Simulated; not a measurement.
# C2HSe: results and run times by method

C2HSe has 4 atoms, and is taken here with a charge of +1 and with spin multiplicity 1. A run at the CCSD(T)/def2-TZVPP level (124 basis functions) took 13 s, on 2 threads of an Arm Neoverse V2. Every run below took under a minute.

Neighbour distances: C–Se 1.77 to 1.95 Å, C–C 1.40 Å, C–H 1.09 Å. Single points, run with an electronic-structure code. Settings: def2-TZVPP (124 functions). Each one ran with 2 threads of an Arm Neoverse V2.

| Method | Energy (hartree) | Correlation energy (hartree) | HOMO–LUMO gap (eV) | Wall time | Notes |
| --- | --- | --- | --- | --- | --- |
| PBE-D4 | −2477.46216 | – | – | 1.4 s |  |
| r²SCAN-D4 | −2477.85327 | – | – | 3.0 s |  |
| B3LYP-D4 | −2477.95046 | – | – | 1.4 s |  |
| PBE0-D4 | −2477.53336 | – | 3.00 | 1.4 s |  |
| ωB97M-V | −2477.75355 | – | – | 5.0 s |  |
| CCSD(T) | −2476.31441 | −0.58121 | – | 13 s | 11 frozen orbitals |

At the same numerical settings on the same kind of machine, r²SCAN-D4 took about 2.2 times as long as PBE-D4, ωB97M-V about 3.7 times and CCSD(T) about 9.3 times.

The CCSD(T) run was launched with `dft run in.yaml --threads 2 --pin off --events-out ev --progress --plain --max-ram 4352MiB`.

Each time is the wall time of a single run on a host shared with other jobs, which makes it rough. The program was a development build of December 2026, and later builds may differ in speed. Unless noted, its times include a search for a lower state from other starts. The results hold for the settings shown, and need not be converged.
